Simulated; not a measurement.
The cost of calculations on CClGe

CClGe has 3 atoms, and is taken here as neutral and with spin multiplicity 2. A run at the CCSDT(Q)/cc-pVDZ level (59 basis functions) needed 73 s, on 1 thread of an Arm Neoverse V2.

Neighbour distances: Ge–Cl 2.13 Å, Ge–C 1.80 Å. Single points, run with an electronic-structure code. Hardware for each run: 1 thread of an Arm Neoverse V2.

Method               Basis                   Energy (hartree)  Correlation energy (hartree)  Dipole (D)  Wall time  Notes
BLYP                 cc-pVDZ (59 functions)  −2575.16396       –                             –           9.0 s      unrestricted
PBE                  cc-pVDZ (59 functions)  −2574.56464       –                             –           3.3 s      unrestricted
r²SCAN               cc-pVDZ (59 functions)  −2575.04480       –                             1.87        12 s       unrestricted; also forces
HF                   cc-pVDZ (59 functions)  −2572.53664       –                             –           8.0 s      unrestricted
B3LYP                cc-pVDZ (59 functions)  −2575.16408       –                             –           7.0 s      unrestricted
PBE0                 cc-pVDZ (59 functions)  −2574.64114       –                             1.94        5.5 s      unrestricted; also forces
r²SCANh              cc-pVDZ (59 functions)  −2575.02916       –                             –           14 s       unrestricted
B2PLYP               cc-pVDZ (59 functions)  −2574.50274       –                             –           11 s       20 frozen orbitals; unrestricted
MP2                  cc-pVDZ (59 functions)  −2572.87730       −0.36339                      –           4.7 s      15 frozen orbitals; restricted open-shell
RPA@PBE              cc-pVDZ (59 functions)  −2573.03779       −0.56178                      –           4.6 s      20 frozen orbitals; unrestricted
FIC-NEVPT4(SD)(7,6)  STO-3G (32 functions)   −2543.65667       –                             –           2.5 s      frozen core; restricted open-shell
CCSD(T)              cc-pVDZ (59 functions)  −2572.90122       −0.38732                      –           20 s       20 frozen orbitals; restricted open-shell; also forces
CCSDT(Q)             cc-pVDZ (59 functions)  −2572.90504       −0.39113                      –           73 s       20 frozen orbitals; restricted open-shell

No ratio to PBE/cc-pVDZ is drawn for the higher levels, because of different settings or searches for a lower state. ⟨S²⟩ of the unrestricted determinant reaches 1.70, against 0.75 for a pure spin state. CCSDT(Q)/cc-pVDZ lies 3.82 millihartree below CCSD(T)/cc-pVDZ.

The CCSDT(Q)/cc-pVDZ run was launched with:
    dft run in.yaml --threads 1 --pin off --events-out ev --progress --plain --max-ram 2393MiB

Times are wall-clock times, each measured once on a host shared with other jobs, which makes it rough. The program was a development build of December 2026, and later builds may differ in speed. Unless noted, its times include a search for a lower state from other starts. Results belong to these settings; their convergence is not shown here.
